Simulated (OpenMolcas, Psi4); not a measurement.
# The cost of calculations on AlSi2H5O

AlSi2H5O (SMILES [SiH3][Al]1[O][SiH2]1) has 9 atoms, and is taken here as neutral and with spin multiplicity 3, which need not be its ground state. A run at the CCSD(T)/6-31G* level (78 basis functions) finished in 76 s in Psi4, on 1 thread of an AMD EPYC 7B13 (Zen 3).

Neighbour distances: Al–Si 2.28 to 2.45 Å, Si–O 1.69 Å, Al–O 1.74 Å, Si–H 1.49 Å. Single points, computed with Psi4 1.11. Settings: 6-31G* (78 functions); unrestricted.

| Method | Energy (hartree) | Correlation energy (hartree) | Dipole (D) | Wall time | Hardware | Notes |
| --- | --- | --- | --- | --- | --- | --- |
| PBE | −898.98476 | – | 1.23 | 46 s | 1 thread, AMD EPYC 7B13 (Zen 3) |  |
| r²SCAN | −899.39292 | – | 2.53 | 56 s | 1 thread, AMD EPYC 9B45 (Zen 5) |  |
| HF | −897.42523 | – | 3.26 | 4.8 s | 1 thread, AMD EPYC 7B13 (Zen 3) |  |
| B3LYP | −899.56398 | – | 2.53 | 23 s | 1 thread, AMD EPYC 9B45 (Zen 5) |  |
| HSE06 | −899.11766 | – | 2.60 | 1.8 min | 1 thread, Intel Xeon Platinum 8259CL (Cascade Lake) |  |
| ωB97M-V | −899.40455 | – | 2.60 | 4.3 min | 1 thread, AMD EPYC 9B45 (Zen 5) |  |
| B2PLYP | −899.03801 | – | – | 24 s | 1 thread, AMD EPYC 9B45 (Zen 5) | 16 frozen orbitals; density fitting for correlation |
| MP2 | −897.80035 | −0.37512 | – | 9.0 s | 1 thread, AMD EPYC 7B13 (Zen 3) | 16 frozen orbitals |
| MP3 | −897.82863 | −0.40340 | – | 13 s | 1 thread, AMD EPYC 7B13 (Zen 3) | 16 frozen orbitals |
| CCSD | −897.84590 | −0.42067 | – | 45 s | 1 thread, AMD EPYC 7B13 (Zen 3) | 16 frozen orbitals |
| CCSD(T) | −897.85907 | −0.43384 | – | 76 s | 1 thread, AMD EPYC 7B13 (Zen 3) | 16 frozen orbitals |

On like hardware and at like settings, MP3 took about 1.5 times as long as MP2, and CCSD(T) about 8.4 times. MP2 gives 86 % of the correlation energy of CCSD(T).

The geometry is the same as above. Single points, run with OpenMolcas 26.06. Settings: 6-31G* (78 functions). Each one ran with 1 thread of an AMD EPYC 7R43 (Zen 3).

| Method | Energy (hartree) | Dipole (D) | Notes |
| --- | --- | --- | --- |
| PBE | −898.98450 | 3.60 | unrestricted |
| r²SCAN | −899.39300 | 2.53 | unrestricted |
| HF | −897.42523 | 3.26 | unrestricted |
| PBE0 | −899.06549 | 2.61 | unrestricted |
| CCSD(T) | −897.86057 | – | 16 frozen orbitals; restricted open-shell |

The CCSD(T) (Psi4) run was launched with `python run_ase.py`.

Times are wall-clock times, each measured once on a host shared with other jobs, which makes it rough. The results hold for the settings shown, and need not be converged.
